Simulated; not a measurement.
# CH5Al2N: results and run times by method

CH5Al2N has 9 atoms, and is taken here as neutral and with spin multiplicity 1. A run at the CCSD(T)/def2-TZVPP level (216 basis functions) finished in 61 s, on 2 threads of an Arm Neoverse V1. Every run below took under five minutes.

Neighbour distances include: Al–Al 2.59 Å, Al–N 1.96 Å, Al–C 2.08 Å, C–N 1.30 Å. Single points, run with an electronic-structure code. Each one ran with 2 threads of an Arm Neoverse V1.

| Method | Basis | Energy (hartree) | Correlation energy (hartree) | HOMO–LUMO gap (eV) | Dipole (D) | Wall time | Notes |
| --- | --- | --- | --- | --- | --- | --- | --- |
| RPBE | def2-TZVPP (216 functions) | −580.70197 | – | – | – | 2.7 s |  |
| revPBE-D4 | def2-TZVPP (216 functions) | −580.62607 | – | 2.17 | – | 2.7 s |  |
| B97M-V | def2-TZVPP (216 functions) | −580.62547 | – | 2.61 | – | 13 s |  |
| r²SCAN-D4 | def2-TZVPP (216 functions) | −580.62814 | – | 2.49 | 4.34 | 7.0 s | also forces |
| CAM-B3LYP-D4 | def2-TZVPP (216 functions) | −580.70699 | – | 6.40 | – | 4.6 s |  |
| HSE06-D4 | def2-TZVPP (216 functions) | −580.38348 | – | 3.31 | – | 4.2 s |  |
| PBE0-D4 | def2-TZVPP (216 functions) | −580.40138 | – | 4.08 | – | 3.9 s |  |
| B2PLYP | def2-TZVPP (216 functions) | −580.42451 | – | – | – | 7.0 s | 12 frozen orbitals |
| MP2 | def2-QZVPP (404 functions) | −579.65757 | −0.55084 | – | – | 23 s | 12 frozen orbitals |
| RPA@PBE | def2-TZVPP (216 functions) | −579.95670 | −0.92170 | – | – | 6.5 s | 12 frozen orbitals |
| CCSD(T) | def2-TZVPP (216 functions) | −579.67224 | −0.58368 | – | – | 61 s | 12 frozen orbitals |

At the same numerical settings on the same kind of machine, B2PLYP/def2-TZVPP took about 2.6 times as long as RPBE/def2-TZVPP, RPA@PBE/def2-TZVPP about 2.4 times and CCSD(T)/def2-TZVPP about 23 times. No ratio to RPBE/def2-TZVPP is drawn for r²SCAN-D4/def2-TZVPP or MP2/def2-QZVPP, since the runs differ in settings.

The CCSD(T)/def2-TZVPP run was launched with `dft run in.yaml --threads 2 --pin off --events-out ev --progress --plain --max-ram 4352MiB`.

Each time is the wall time of a single run on a shared host, where other jobs can slow it. The times of the program are those of a development build of December 2026. Unless noted, its times include a search for a lower state from other starts. The results hold for the settings shown, and need not be converged.
